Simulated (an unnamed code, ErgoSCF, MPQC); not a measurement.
# The cost of calculations on C2H2S

C2H2S (SMILES C1=CS1) has 5 atoms, and is taken here as neutral and with spin multiplicity 1. A run at the CCSD(T)/def2-TZVPP level (132 basis functions) needed 5.5 s in the unnamed code, on 2 threads of an Arm Neoverse V2.

Neighbour distances: C–S 1.83 Å, C–C 1.27 Å, C–H 1.07 Å. Single points, run with the unnamed code. Settings: def2-TZVPP (132 functions). Hardware for each run: 2 threads of an Arm Neoverse V2.

| Method | Energy (hartree) | Correlation energy (hartree) | HOMO–LUMO gap (eV) | Wall time | Notes |
| --- | --- | --- | --- | --- | --- |
| PBE-D4 | −475.27480 | – | – | 0.80 s |  |
| r²SCAN-D4 | −475.46464 | – | – | 1.7 s |  |
| B3LYP-D4 | −475.56456 | – | – | 0.95 s |  |
| PBE0-D4 | −475.30851 | – | 4.97 | 1.0 s |  |
| ωB97M-V | −475.48826 | – | – | 3.2 s |  |
| CCSD(T) | −474.89463 | −0.53496 | – | 5.5 s | 7 frozen orbitals |

With matching settings and hardware, ωB97M-V took about 1.9 times as long as r²SCAN-D4, and CCSD(T) about 3.2 times. No ratio to r²SCAN-D4 is drawn for B3LYP-D4, because of a very short run.

Another geometry was used too. Neighbour distances: C–S 1.84 Å, C–C 1.28 Å, C–H 1.06 Å. Single points, run with MPQC 2.3.1. Settings: def2-SVP (56 functions); started from an earlier run.

| Method | Energy (hartree) | HOMO–LUMO gap (eV) | Wall time | Hardware | Notes |
| --- | --- | --- | --- | --- | --- |
| PBE | −475.04185 | 2.62 | 11 s | 1 thread, Arm Neoverse V1 |  |
| PBE0 | −475.07801 | 4.95 | 19 s | 1 thread, Arm Neoverse V2 | also forces |

No cost ratio is given, since the runs differ in hardware and settings.

The geometry is the same as just above. Single points, computed with ErgoSCF 3.8. Each run used 1 thread of an Arm Neoverse V2.

| Method | Basis | Energy (hartree) | Dipole (D) | Wall time |
| --- | --- | --- | --- | --- |
| PBE | cc-pVDZ (56 functions) | −475.23163 | 2.16 | 27 s |
| HF | def2-SVP (56 functions) | −474.12854 | 2.35 | 13 s |
| PBE0 | def2-SVP (56 functions) | −475.07801 | 2.17 | 20 s |

No ratio to PBE/cc-pVDZ is drawn for PBE0/def2-SVP, since the runs differ in settings.

The CCSD(T)/def2-TZVPP run was launched with `dft run in.yaml --threads 2 --pin off --events-out ev --progress --plain --max-ram 4352MiB`.

Each time is the wall time of a single run on a host shared with other jobs, which makes it rough. The unnamed code was a development build of December 2026, and later builds may differ in speed. Unless noted, its times include a search for a lower state from other starts. Results belong to these settings; their convergence is not shown here.
